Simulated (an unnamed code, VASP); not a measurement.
LiH: results and run times by method

The system is a crystal of composition LiH. A relaxation of cell and atoms at the r²SCAN+rVV10 level (4 atoms, 8×8×8 k mesh) needed 15 s in the unnamed code, on 2 threads of an Arm Neoverse V2.

Starting cell: 4 atoms, space group Cmcm, edges of 4.834, 4.834 and 2.794 Å, angles of 90°, 90° and 147.5°, 8.78 Å³ per atom. Relaxation of cell and atoms, computed with the unnamed code. Settings: plane waves to 500 eV with PAW; an 8×8×8 k mesh; no spin polarisation. r²SCAN+rVV10 took 15 s on 2 threads of an Arm Neoverse V2. Result: relaxed volume 9.10 Å³/atom, gap 1.91 eV.

The cell is the same as at the start above. Single point with forces, stress and fields on a grid, computed with VASP 6.6.1. Settings: plane waves to 520 eV with PAW (H, Li_sv); an 8×8×8 k mesh; no spin polarisation. PBEsol result: gap 1.31 eV, largest force 0.007 eV/Å.

The r²SCAN+rVV10 run was launched with:
    dft run input.yaml --threads 2 --pin off --max-ram 2211MiB --backend cpu --events-out ev --progress --plain --runs-dir out

Times are wall-clock times, each measured once on a host shared with other jobs, which makes it rough. The times of the unnamed code are those of a development build of December 2026. Gaps are read on the k mesh, which can miss the band edges. The results hold for the settings shown, and need not be converged.
